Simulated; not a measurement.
# Timings for As6S: PBE, MP2 and more

As6S has 7 atoms, and is taken here as neutral and with spin multiplicity 1. A run at the MP2/def2-SVP level (210 basis functions) needed 18 s, on 4 threads of an Arm Neoverse V1, building on an earlier run. Every run below took under a minute.

Neighbour distances: As–As 2.33 to 2.61 Å, As–S 2.26 to 2.30 Å. Single points, computed with an electronic-structure code. Settings: no search from other starts; started from an earlier run. Each one ran with 4 threads of an Arm Neoverse V1.
- PBE-D4 (def2-TZVP, 325 functions; also forces): 12 s; energy −13811.50963 hartree, HOMO–LUMO gap 2.01 eV, dipole 1.23 D
- revPBE-D4 (def2-TZVP, 325 functions): 10 s; energy −13812.56027 hartree, HOMO–LUMO gap 2.02 eV
- r²SCAN-D4 (def2-TZVP, 325 functions): 25 s; energy −13813.56520 hartree, HOMO–LUMO gap 2.17 eV
- PBE0-D4 (def2-TZVP, 325 functions): 28 s; energy −13811.89348 hartree, HOMO–LUMO gap 3.41 eV
- B2PLYP (def2-TZVP, 325 functions; 59 frozen orbitals): 44 s; energy −13811.27839 hartree
- MP2 (def2-SVP, 210 functions; 59 frozen orbitals): 18 s; energy −13802.55412 hartree, correlation energy −1.52922 hartree

No ratio to PBE-D4/def2-TZVP is drawn for the higher levels, since the runs differ in settings.

The MP2/def2-SVP run was launched with `dft run in.yaml --threads 4 --pin off --events-out ev --progress --plain --max-ram 4787MiB`.

Each time is the wall time of a single run on a host shared with other jobs, which makes it rough. The program was a development build of December 2026, and later builds may differ in speed. Results belong to these settings; their convergence is not shown here.
